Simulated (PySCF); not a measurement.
The cost of calculations on YbH3O3

YbH3O3 has 7 atoms, and is taken here with a charge of −1 and with spin multiplicity 1. A run at the TPSS level (88 basis functions) took 5.5 s in PySCF, on 2 threads of an Arm Neoverse V1, building on an earlier run. Every run below took under ten seconds.

Neighbour distances: Yb–O 2.20 Å, O–H 0.96 Å. Single points with forces, computed with PySCF 2.14.0. Settings: Yb lcecp-0-SVP with ECP60, O def2-SVP, H def2-SVP (88 functions); density fitting; 14 f electrons in the core, outside the multiplicity; started from an earlier run. Hardware for each run: 2 threads of an Arm Neoverse V1.

Method  Energy (hartree)  HOMO–LUMO gap (eV)  Wall time
BLYP    −260.37426        2.93                3.9 s
TPSS    −260.45352        3.31                5.5 s

No cost ratio is given, because of a start from an earlier run. The highest filled level lies above zero in at least one run, where the extra charge is then held only by the finite basis.

The TPSS run was launched with:
    OMP_NUM_THREADS=2 python run.py

Times are wall-clock times, each measured once on a host shared with other jobs, which makes it rough. Results belong to these settings; their convergence is not shown here.
